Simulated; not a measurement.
# What HF and r²SCAN cost for CH6GeSn

CH6GeSn has 9 atoms, and is taken here as neutral and with spin multiplicity 1. A run at the r²SCAN-D4/def2-SVP level (102 basis functions) took 3.6 s, on 2 threads of an Intel Xeon at 2.5 GHz (Skylake/Cascade Lake).

Neighbour distances: Sn–Ge 3.19 Å, Ge–C 2.01 Å, Sn–H 1.80 to 2.03 Å, C–H 1.09 Å. Single points, computed with an electronic-structure code. Each one ran with 2 threads of an Intel Xeon at 2.5 GHz (Skylake/Cascade Lake).

| Method | Basis | Energy (hartree) | Wall time | Notes |
| --- | --- | --- | --- | --- |
| r²SCAN-D4 | def2-SVP (102 functions) | −2332.71662 | 3.6 s | no search from other starts; core potential |
| HF | STO-3G (56 functions) | −8055.80619 | 1.9 s |  |

No ratio is drawn from the two times, since the runs differ in settings.

The r²SCAN-D4/def2-SVP run was launched with `dft run input.yaml --threads 2 --pin off --max-ram 4350MiB --events-out events.jsonl --progress --plain --runs-dir runs`.

Times are wall-clock times, each measured once on a shared host, where other jobs can slow it. The times of the program are those of a development build of December 2026. Unless noted, its times include a search for a lower state from other starts. The results hold for the settings shown, and need not be converged.
